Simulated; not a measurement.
# CHSiTe at 6 levels of theory: results, times and hardware

CHSiTe has 4 atoms, and is taken here as neutral and with spin multiplicity 2. A run at the CCSD(T)/def2-TZVPP level (137 basis functions) finished in 56 s, on 2 threads of an Intel Xeon 6975P-C (Granite Rapids). Every run below took under a minute.

Neighbour distances: C–Te 1.96 Å, Si–C 1.68 Å, Te–H 1.68 Å. Single points, run with an electronic-structure code. Settings: def2-TZVPP (137 functions); unrestricted; core potential. Each run used 2 threads of an Intel Xeon 6975P-C (Granite Rapids).

| Method | Energy (hartree) | Correlation energy (hartree) | Wall time | Notes |
| --- | --- | --- | --- | --- |
| PBE-D4 | −595.92618 | – | 3.3 s |  |
| r²SCAN-D4 | −596.17589 | – | 6.5 s |  |
| B3LYP-D4 | −596.23757 | – | 3.6 s |  |
| PBE0-D4 | −595.96181 | – | 4.2 s |  |
| ωB97M-V | −596.05623 | – | 13 s |  |
| CCSD(T) | −595.00443 | −0.72332 | 56 s | 10 frozen orbitals |

No ratio to PBE-D4 is drawn for the higher levels, because of different settings or searches for a lower state.

The CCSD(T) run was launched with `dft run in.yaml --threads 2 --pin off --events-out ev --progress --plain --max-ram 4352MiB`.

Times are wall-clock times, each measured once on a host shared with other jobs, which makes it rough. The times of the program are those of a development build of December 2026. Unless noted, its times include a search for a lower state from other starts. Results belong to these settings; their convergence is not shown here.
